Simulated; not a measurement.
# C3H2F4O2 at 3 levels of theory: results, times and hardware

C3H2F4O2 (SMILES FC1OC(F)C(F)(F)O1) has 11 atoms, and is taken here as neutral and with spin multiplicity 1. A run at the CCSD(T)/def2-SVP level (136 basis functions) took 12 s, on 4 threads of an Intel Xeon 6975P-C (Granite Rapids). Every run below took under a minute.

Neighbour distances: C–F 1.33 to 1.36 Å, C–O 1.38 to 1.40 Å, C–C 1.54 Å, C–H 1.10 Å. Single points, run with an electronic-structure code. Hardware for each run: 4 threads of an Intel Xeon 6975P-C (Granite Rapids).

| Method | Basis | Energy (hartree) | Correlation energy (hartree) | Wall time | Notes |
| --- | --- | --- | --- | --- | --- |
| MP2 | def2-TZVPP (307 functions) | −664.46099 | −1.91789 | 5.1 s | 9 frozen orbitals |
| CCSD(T) | def2-SVP (136 functions) | −663.26774 | −1.54000 | 12 s | 9 frozen orbitals |

No ratio is drawn from the two times, since the runs differ in settings.

Another geometry was used too. Neighbour distances: C–F 1.33 to 1.37 Å, C–O 1.37 to 1.39 Å, C–C 1.56 Å, C–H 1.10 Å. Single point, run with an electronic-structure code. Settings: def2-SVP (136 functions); no search from other starts. r²SCAN-D4 took 0.95 s on 4 threads of an Intel Xeon 6975P-C (Granite Rapids). Result: energy −664.53593 hartree.

The CCSD(T)/def2-SVP run was launched with `dft run input.yaml --threads 4 --pin off --max-ram 7830MiB --events-out events.jsonl --progress --plain --runs-dir runs`.

Each time is the wall time of a single run on a shared host, where other jobs can slow it. The program was a development build of December 2026, and later builds may differ in speed. Unless noted, its times include a search for a lower state from other starts. The results hold for the settings shown, and need not be converged.
